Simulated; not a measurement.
# The cost of calculations on B63N63S

The system is a supercell of composition B63N63S with a charge of −2 per cell. A run at the HSE06 level (127 atoms, 1×1×1 shifted k mesh) finished in 19 s, on one NVIDIA H100 GPU and 4 threads of an AMD EPYC 7R13 (Zen 3), building on an earlier run. Every run below took under a minute.

Cell: 127 atoms, edges of 9.953, 9.953 and 12.991 Å, angles of 90°, 90° and 120°, 8.78 Å³ per atom. Single points with forces, run with an electronic-structure code. Settings: no spin polarisation. Each run used one NVIDIA H100 GPU and 4 threads of an AMD EPYC 7R13 (Zen 3).

| Method | Basis | k mesh | Gap (eV) | Largest force (eV/Å) | Wall time | Notes |
| --- | --- | --- | --- | --- | --- | --- |
| PBE | PAW (an earlier set), 420 eV | 2×2×2 shifted | 1.60 | 0.156 | 8.9 s | started from an earlier run; also populations and analysis of states |
| r²SCAN | PAW (an earlier set), 500 eV | 1×1×1 shifted | 2.13 | 0.382 | 3.3 s |  |
| HSE06 | PAW (an earlier set), 420 eV | 1×1×1 shifted | 2.94 | 0.452 | 19 s | started from an earlier run; also populations and analysis of states |

No ratio to PBE is drawn for r²SCAN or HSE06, since the runs differ in settings.

Each time is the wall time of a single run on a host shared with other jobs, which makes it rough. Other jobs may have used the GPU too. The times of the program are those of a development build of December 2026. Gaps lie between the cell's highest filled and lowest empty level on the k mesh. The 1×1×1 mesh is coarse, and a denser one would cost more. The results hold for the settings shown, and need not be converged.
